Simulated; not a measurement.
# How long does r²SCAN take for SiBr3Cl?

SiBr3Cl has 5 atoms, and is taken here as neutral and with spin multiplicity 1. A run at the r²SCAN-D4/def2-SVP level (132 basis functions) took 4.5 s, on 2 threads of an Intel Xeon at 2.5 GHz (Skylake/Cascade Lake). Every run below took under ten seconds.

Neighbour distances: Br–Br 2.28 Å, Br–Cl 2.75 Å, Si–Br 2.22 Å, Si–Cl 2.06 Å. Single points, run with an electronic-structure code. Hardware for each run: 2 threads of an Intel Xeon at 2.5 GHz (Skylake/Cascade Lake).
- r²SCAN-D4 (def2-SVP, 132 functions; no search from other starts): 4.5 s; energy −8470.95174 hartree
- HF (STO-3G, 72 functions): 1.4 s; energy −8374.23238 hartree

No ratio is drawn from the two times, since the runs differ in settings.

The r²SCAN-D4/def2-SVP run was launched with `dft run input.yaml --threads 2 --pin off --max-ram 4350MiB --events-out events.jsonl --progress --plain --runs-dir runs`.

Each time is the wall time of a single run on a shared host, where other jobs can slow it. The program was a development build of December 2026, and later builds may differ in speed. Unless noted, its times include a search for a lower state from other starts. Results belong to these settings; their convergence is not shown here.
